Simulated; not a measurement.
# GaAlSiH5: results and run times by method

GaAlSiH5 (SMILES [AlH2][GaH][SiH2-]) has 8 atoms, and is taken here with a charge of −1 and with spin multiplicity 1. A run at the CCSD(T)/def2-SVPD level (126 basis functions) took 11 s, on 2 threads of an Intel Xeon Platinum 8375C (Ice Lake).

Neighbour distances include: Ga–Si 2.33 Å, Ga–Al 2.48 Å, Ga–H 1.61 Å, Si–H 1.52 to 1.53 Å. Single points, run with an electronic-structure code. Each run used 2 threads of an Intel Xeon Platinum 8375C (Ice Lake).
- MP2 (def2-TZVPPD, 235 functions; 19 frozen orbitals): 6.6 s; energy −2457.45921 hartree, correlation energy −0.46416 hartree
- CCSD(T) (def2-SVPD, 126 functions; 19 frozen orbitals): 11 s; energy −2457.04016 hartree, correlation energy −0.47659 hartree

No cost ratio is given, since the runs differ in settings.

The CCSD(T)/def2-SVPD run was launched with `dft run input.yaml --threads 2 --pin off --max-ram 4350MiB --events-out events.jsonl --progress --plain --runs-dir runs`.

Times are wall-clock times, each measured once on a host shared with other jobs, which makes it rough. The program was a development build of December 2026, and later builds may differ in speed. Unless noted, its times include a search for a lower state from other starts. The results hold for the settings shown, and need not be converged.
